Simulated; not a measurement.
# Timings for PNH2O: r²SCAN and PBE0

PNH2O (SMILES NP=O) has 5 atoms, and is taken here as neutral and with spin multiplicity 3, which need not be its ground state. A run at the PBE0/def2-TZVPD level (138 basis functions) needed 6.3 s, on 1 thread of an Arm Neoverse V1. Every run below took under ten seconds.

Neighbour distances: P–O 1.49 Å, P–N 1.67 Å, N–H 1.02 Å. Single point, computed with an electronic-structure code. Settings: def2-TZVPD (138 functions); unrestricted. PBE0 took 6.3 s on 1 thread of an Arm Neoverse V1. Result: energy −472.25035 hartree.

Another geometry was used too. Neighbour distances: P–O 1.46 Å, P–N 1.67 Å, N–H 1.00 to 1.01 Å. Single point, computed with an electronic-structure code. Settings: def2-SVP (56 functions); unrestricted; no search from other starts. r²SCAN-D4 took 2.3 s on 1 thread of an Arm Neoverse V1. Result: energy −472.12768 hartree.

The PBE0/def2-TZVPD run was launched with `dft run input.yaml --threads 1 --pin off --max-ram 2610MiB --events-out events.jsonl --progress --plain --runs-dir runs`.

Each time is the wall time of a single run on a host shared with other jobs, which makes it rough. The times of the program are those of a development build of December 2026. Unless noted, its times include a search for a lower state from other starts. The results hold for the settings shown, and need not be converged.
